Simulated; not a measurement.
# C10H10CoI2N2: results and run times by method

C10H10CoI2N2 has 25 atoms, and is taken here with a charge of −1 and with spin multiplicity 1. A run at the PBE0-D4/def2-TZVP level (577 basis functions) took 11 s, on one NVIDIA H100 GPU and 2 threads of an AMD EPYC 7R13 (Zen 3). Every run below took under a minute.

Neighbour distances include: Co–I 2.54 Å, Co–N 2.00 Å, C–N 1.35 Å, C–C 1.39 to 1.40 Å. Single points, run with an electronic-structure code. Settings: def2-TZVP (577 functions); no search from other starts; density fitting; core potential. Each one ran with one NVIDIA H100 GPU and 2 threads of an AMD EPYC 7R13 (Zen 3).

| Method | Energy (hartree) | HOMO–LUMO gap (eV) | Wall time | Notes |
| --- | --- | --- | --- | --- |
| PBE-D4 | −2474.28870 | – | 12 s | started from an earlier run |
| B97M-V | −2474.78677 | – | 16 s | started from an earlier run |
| r²SCAN-D4 | −2475.06830 | – | 12 s | started from an earlier run |
| BHLYP-D4 | −2474.65997 | 4.08 | 13 s | started from an earlier run |
| PBE0-D4 | −2474.32729 | 2.05 | 11 s |  |
| ωB97M-V | −2474.79411 | 5.95 | 21 s | started from an earlier run |

No ratio to PBE-D4 is drawn for the higher levels, because of different settings or a start from an earlier run. The highest filled level lies above zero in at least one run, where the extra charge is then held only by the finite basis.

The PBE0-D4 run was launched with `dft run in.yaml --threads 2 --pin off --events-out ev --progress --plain --max-ram 32768MiB --backend cuda --devices 0, --max-vram 18GiB`.

Times are wall-clock times, each measured once on a host shared with other jobs, which makes it rough. Other jobs may have used the GPU too. The program was a development build of December 2026, and later builds may differ in speed. Results belong to these settings; their convergence is not shown here.
